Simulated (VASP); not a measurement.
What PBE and r²SCAN cost for B3SnSi2

The system is a crystal of composition B3SnSi2. A run at the r²SCAN level (6 atoms, 6×6×10 k mesh) took 5.4 min in VASP, with 1 MPI rank on an AMD EPYC (Zen 5). Every run below took under ten minutes.

Cell: 6 atoms, space group Cmmm, edges of 5.367, 5.367 and 2.907 Å, angles of 90°, 90° and 101.2°, 13.69 Å³ per atom. Single points with forces and stress, run with VASP 6.6.1. Settings: a 6×6×10 k mesh; no spin polarisation.

Method  Basis                      Gap (eV)  Pressure (GPa)  Largest force (eV/Å)  Wall time  Hardware
PBE     PAW (B, Si, Sn_d), 520 eV  none      0.0             0.005                 61 s       1 MPI rank, AMD EPYC 9R45 (Zen 5)
r²SCAN  PAW (B, Si, Sn_d), 550 eV  none      −1.0            0.078                 5.4 min    1 MPI rank, AMD EPYC (Zen 5)

No ratio is drawn from the two times, since the runs differ in hardware and settings. The time of r²SCAN includes a first step with PBE, which took 75 s.

Each step of the r²SCAN run was launched with:
    mpirun -np 1 vasp_std > vasp.out

Each time is the wall time of a single run on a host shared with other jobs, which makes it rough. The results hold for the settings shown, and need not be converged.
